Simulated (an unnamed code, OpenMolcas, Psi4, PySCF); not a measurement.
How long does CCSD(T) take for CH2Cl2?

CH2Cl2 has 5 atoms, and is taken here with a charge of +1 and with spin multiplicity 2. A run at the CCSD(T)/aug-cc-pVDZ level (95 basis functions) needed 1.8 min in the unnamed code, on 1 thread of an Arm Neoverse V2.

Neighbour distances: C–Cl 1.76 Å, C–H 1.09 Å. Single points, run with the unnamed code. Settings: aug-cc-pVDZ (95 functions); unrestricted. Each one ran with 1 thread of an Arm Neoverse V2.

Method   Energy (hartree)  Correlation energy (hartree)  Wall time  Notes
PBE      −958.89845        –                             33 s
SVWN5    −955.98428        –                             16 s
r²SCAN   −959.23315        –                             97 s
HF       −957.64287        –                             18 s
HSE06    −958.94606        –                             39 s
PBE0     −958.96290        –                             36 s
ωB97M-V  −959.23423        –                             2.8 min
B2PLYP   −958.97908        –                             43 s       11 frozen orbitals
MP2      −958.05141        −0.40855                      30 s       11 frozen orbitals
RPA@PBE  −958.32929        −0.73548                      60 s       11 frozen orbitals
CCSD(T)  −958.11392        −0.47106                      1.8 min    11 frozen orbitals

No ratio to PBE is drawn for the higher levels, because of different settings or searches for a lower state. MP2 gives 87 % of the correlation energy of CCSD(T). The T1 diagnostic reaches 0.070, so coupled cluster is less dependable here than usual.

The geometry is the same as above. Single points, run with Psi4 1.11. Settings: aug-cc-pVDZ (95 functions); unrestricted.

Method   Energy (hartree)  Correlation energy (hartree)  Hardware                                               Notes
PBE      −958.89845        –                             1 thread, Intel Xeon 6975P-C (Granite Rapids)          also forces
r²SCAN   −959.23305        –                             1 thread, Intel Xeon 6975P-C (Granite Rapids)          also forces
HF       −957.62017        –                             1 thread, Intel Xeon Platinum 8259CL (Cascade Lake)    also forces
ωB97M-V  −959.23423        –                             1 thread, Intel Xeon Platinum 8488C (Sapphire Rapids)
B2PLYP   −958.97910        –                             1 thread, Intel Xeon Platinum 8488C (Sapphire Rapids)  11 frozen orbitals; density fitting for correlation
MP2      −958.06579        −0.44561                      1 thread, Intel Xeon Platinum 8259CL (Cascade Lake)    11 frozen orbitals
MP3      −958.09683        −0.47665                      1 thread, Intel Xeon Platinum 8488C (Sapphire Rapids)  11 frozen orbitals
CCSD     −958.09664        −0.47647                      1 thread, Intel Xeon Platinum 8259CL (Cascade Lake)    11 frozen orbitals

MP2 gives 94 % of the correlation energy of CCSD.

The geometry is the same as above. Single points, run with PySCF 2.14.0. Settings: aug-cc-pVDZ (95 functions); unrestricted. Each one ran with 1 thread of an Arm Neoverse V1.

Method   Energy (hartree)  Correlation energy (hartree)  Notes
PBE      −958.89845        –
r²SCAN   −959.23314        –
PBE0     −958.96290        –
B2PLYP   −958.97908        –                             11 frozen orbitals
CCSD(T)  −958.11628        −0.49611                      11 frozen orbitals

The geometry is the same as above. Single points, computed with OpenMolcas 26.06. Settings: aug-cc-pVDZ (95 functions). Each run used 1 thread of an Arm Neoverse V1.

Method   Energy (hartree)  Notes
PBE      −958.89845        unrestricted
r²SCAN   −959.23317        unrestricted
HF       −957.62017        unrestricted
B3LYP    −959.34276        unrestricted
CCSD(T)  −958.11632        11 frozen orbitals; restricted open-shell

The CCSD(T) (unnamed code) run was launched with:
    dft run in.yaml --threads 1 --pin off --max-ram 3480MiB --events-out events.jsonl --progress --plain --runs-dir runs

Each time is the wall time of a single run on a host shared with other jobs, which makes it rough. The unnamed code was a development build of December 2026, and later builds may differ in speed. Unless noted, its times include a search for a lower state from other starts. Results belong to these settings; their convergence is not shown here.
